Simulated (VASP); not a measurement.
K4Nb3O12: results and run times by method

The system is a supercell of composition K4Nb3O12 with a charge of +1 per cell. A run at the r²SCAN level (19 atoms, 2×2×2 shifted k mesh) took 8.5 min in VASP, with 1 MPI rank on an Intel Xeon (Emerald Rapids).

Cell: 19 atoms, edges of 7.973, 7.973 and 3.986 Å, angles of 90°, 13.34 Å³ per atom. Single points with forces and stress, computed with VASP 6.6.1. Settings: a 2×2×2 shifted k mesh; no spin polarisation. Each one ran with 1 MPI rank on an Intel Xeon (Emerald Rapids).

Method  Basis                         Largest force (eV/Å)  Wall time
PBEsol  PAW (K_sv, Nb_sv, O), 520 eV  4.429                 5.0 min
r²SCAN  PAW (K_sv, Nb_sv, O), 580 eV  4.487                 8.5 min

No ratio is drawn from the two times, since the runs differ in settings. The forces show that the atoms are well away from equilibrium. The time of r²SCAN includes a first step with PBE, which took 3.4 min.

Each step of the r²SCAN run was launched with:
    mpirun -np 1 vasp_std > vasp.out

Times are wall-clock times, each measured once on a shared host, where other jobs can slow it. The 2×2×2 mesh is coarse, and a denser one would cost more. The results hold for the settings shown, and need not be converged.
